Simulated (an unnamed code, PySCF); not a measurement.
# C5H11BSi at 3 levels of theory: results, times and hardware

C5H11BSi (SMILES BC1C[SiH2]C12CC2) has 18 atoms, and is taken here as neutral and with spin multiplicity 1.

Neighbour distances include: Si–C 1.89 to 1.91 Å, C–C 1.49 to 1.56 Å, B–C 1.56 Å, Si–H 1.46 Å. Single points, run with the unnamed code. Each one ran with 4 threads of an Arm Neoverse V1.

| Method | Basis | Energy (hartree) | Wall time | Notes |
| --- | --- | --- | --- | --- |
| r²SCAN-D4 | def2-SVP (157 functions) | −510.98532 | 2.5 s | no search from other starts |
| HF | STO-3G (50 functions) | −503.36396 | 0.22 s |  |

No cost ratio is given, since the runs differ in settings.

Another geometry was used too. Neighbour distances include: Si–C 1.89 to 1.91 Å, C–C 1.49 to 1.57 Å, B–C 1.56 Å, Si–H 1.46 Å. NMR calculation with field gradients, computed with PySCF 2.14.0 (with in-house routines). Settings: pcSseg-1 (181 functions); density fitting; PBE0. Result: mean C shielding 170.7 ppm, mean H shielding 28.97 ppm, HOMO–LUMO gap 6.33 eV.

The r²SCAN-D4/def2-SVP run was launched with `dft run input.yaml --threads 4 --pin off --max-ram 7830MiB --events-out events.jsonl --progress --plain --runs-dir runs`.

Each time is the wall time of a single run on a host shared with other jobs, which makes it rough. The times of the unnamed code are those of a development build of December 2026. Unless noted, its times include a search for a lower state from other starts. Results belong to these settings; their convergence is not shown here.
